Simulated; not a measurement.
CH4InN at 11 levels of theory: results, times and hardware

CH4InN has 7 atoms, and is taken here as neutral and with spin multiplicity 1. A run at the CCSD(T)/def2-TZVPP level (168 basis functions) took 28 s, on 4 threads of an Arm Neoverse V1. Every run below took under a minute.

Neighbour distances: In–N 1.89 Å, In–C 2.11 Å, N–H 1.02 Å, C–H 1.09 Å. The geometry need not be a minimum. Single points, run with an electronic-structure code. Settings: core potential. Each run used 4 threads of an Arm Neoverse V1.

Method     Basis                       Energy (hartree)  Correlation energy (hartree)  HOMO–LUMO gap (eV)  Wall time  Notes
LDA        def2-TZVPP (168 functions)  −284.23168        –                             –                   0.65 s
PBE-D4     def2-TZVPP (168 functions)  −285.26815        –                             –                   1.0 s
B97M-V     def2-TZVPP (168 functions)  −285.36893        –                             –                   4.4 s
r²SCAN-D4  def2-TZVPP (168 functions)  −285.39441        –                             –                   2.1 s
B3LYP-D4   def2-TZVPP (168 functions)  −285.45682        –                             –                   1.4 s
PBE0-D4    def2-TZVPP (168 functions)  −285.26317        –                             4.60                1.2 s
ωB97M-V    def2-TZVPP (168 functions)  −285.27214        –                             –                   4.4 s
B2PLYP     def2-TZVPP (168 functions)  −285.08687        –                             –                   2.9 s      6 frozen orbitals
MP2        def2-QZVPP (316 functions)  −284.72657        −0.91405                      –                   7.5 s      6 frozen orbitals
RPA@PBE    def2-TZVPP (168 functions)  −284.81614        −1.05490                      –                   3.0 s      6 frozen orbitals
CCSD(T)    def2-TZVPP (168 functions)  −284.53673        −0.73113                      –                   28 s       6 frozen orbitals

With matching settings and hardware, B2PLYP/def2-TZVPP took about 2.9 times as long as PBE-D4/def2-TZVPP, RPA@PBE/def2-TZVPP about 3.0 times and CCSD(T)/def2-TZVPP about 28 times. No ratio to PBE-D4/def2-TZVPP is drawn for MP2/def2-QZVPP, since the runs differ in settings.

The CCSD(T)/def2-TZVPP run was launched with:
    dft run in.yaml --threads 4 --pin off --events-out ev --progress --plain --max-ram 9574MiB

Times are wall-clock times, each measured once on a host shared with other jobs, which makes it rough. The times of the program are those of a development build of December 2026. Unless noted, its times include a search for a lower state from other starts. Results belong to these settings; their convergence is not shown here.
